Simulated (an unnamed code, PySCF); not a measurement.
# C10H16 at 3 levels of theory: results, times and hardware

C10H16 (SMILES C=C1CCC2CC1C2(C)C) has 26 atoms, and is taken here as neutral and with spin multiplicity 1. An NMR calculation at the B3LYP/pcSseg-1 level (250 basis functions) needed 54 s in PySCF, on 1 thread of an Arm Neoverse V1.

Neighbour distances: C–C 1.34 to 1.57 Å, C–H 1.09 to 1.10 Å. NMR calculations, run with PySCF 2.14.0 (with in-house routines). Settings: pcSseg-1 (250 functions); density fitting. Each run used 1 thread of an Arm Neoverse V1.

| Method | Mean C shielding (ppm) | Mean H shielding (ppm) | HOMO–LUMO gap (eV) | Wall time | Notes |
| --- | --- | --- | --- | --- | --- |
| B3LYP | 124.1 | 29.43 | 6.83 | 54 s |  |
| PBE0 | 130.4 | 29.31 | 7.27 | 70 s | also field gradients and fields on a grid |

No ratio is drawn from the two times, since the runs differ in settings.

Neighbour distances at the start: C–C 1.32 to 1.55 Å, C–H 1.08 to 1.09 Å. Geometry optimisation, computed with the unnamed code. Settings: def2-SVP (220 functions), PBE-D4. Result: energy −389.86459 hartree, dipole 0.67 D.

Each time is the wall time of a single run on a shared host, where other jobs can slow it. Results belong to these settings; their convergence is not shown here.
